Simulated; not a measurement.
NaAl15HO24 at 4 levels of theory: results, times and hardware

The system is a supercell of composition NaAl15HO24 with a charge of −1 per cell. A run at the HSE06 level (41 atoms, 1×1×1 shifted k mesh) took 11 s, on 8 threads of an Intel Xeon 6975P-C (Granite Rapids), building on an earlier run.

Cell: 41 atoms, edges of 5.181, 10.361 and 10.361 Å, angles of 55.3°, 8.54 Å³ per atom. Single points with forces, run with an electronic-structure code. Settings: a 1×1×1 shifted k mesh; no spin polarisation. Hardware for each run: 8 threads of an Intel Xeon 6975P-C (Granite Rapids).

Method  Basis                         Gap (eV)  Largest force (eV/Å)  Wall time  Notes
LDA     PAW (an earlier set), 420 eV  6.16      0.358                 1.8 s
PBE     PAW (an earlier set), 550 eV  6.23      0.026                 1.9 s
r²SCAN  PAW (an earlier set), 500 eV  7.09      0.492                 2.5 s
HSE06   PAW (an earlier set), 420 eV  8.21      0.589                 11 s       started from an earlier run; also populations and analysis of states

No ratio to PBE is drawn for r²SCAN or HSE06, since the runs differ in settings. From LDA to HSE06 the gap goes from 6.16 to 8.21 eV.

The HSE06 run was launched with:
    dft run input.yaml --threads 8 --pin off --max-ram 19783MiB --backend cpu --events-out ev --progress --plain --runs-dir out

Times are wall-clock times, each measured once on a shared host, where other jobs can slow it. The program was a development build of December 2026, and later builds may differ in speed. Gaps lie between the cell's highest filled and lowest empty level on the k mesh. The 1×1×1 mesh is coarse, and a denser one would cost more. Results belong to these settings; their convergence is not shown here.
